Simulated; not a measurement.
The cost of calculations on CH5BFGa

CH5BFGa (SMILES B[CH](F)[GaH2]) has 9 atoms, and is taken here as neutral and with spin multiplicity 1. A geometry optimisation at the PBE0-D4/def2-SVP level (99 basis functions) took 69 s, on 2 threads of an Arm Neoverse V1. Every run below took under five minutes.

Neighbour distances at the start include: Ga–C 2.04 Å, C–F 1.35 Å, B–C 1.54 Å, Ga–H 1.21 to 1.40 Å. Geometry optimisations, computed with an electronic-structure code. Settings: def2-SVP (99 functions). Hardware for each run: 2 threads of an Arm Neoverse V1.

Method   Energy (hartree)  Dipole (D)  Wall time
PBE-D4   −2089.75080       1.43        47 s
PBE0-D4  −2089.80394       1.55        69 s

No cost ratio is given, since the runs differ in settings.

The PBE0-D4 run was launched with:
    dft run input.yaml --threads 2 --pin off --max-ram 3072MiB --backend cpu --events-out ev --progress --plain --runs-dir out

Times are wall-clock times, each measured once on a host shared with other jobs, which makes it rough. The times of the program are those of a development build of December 2026. Unless noted, its times include a search for a lower state from other starts. Results belong to these settings; their convergence is not shown here.
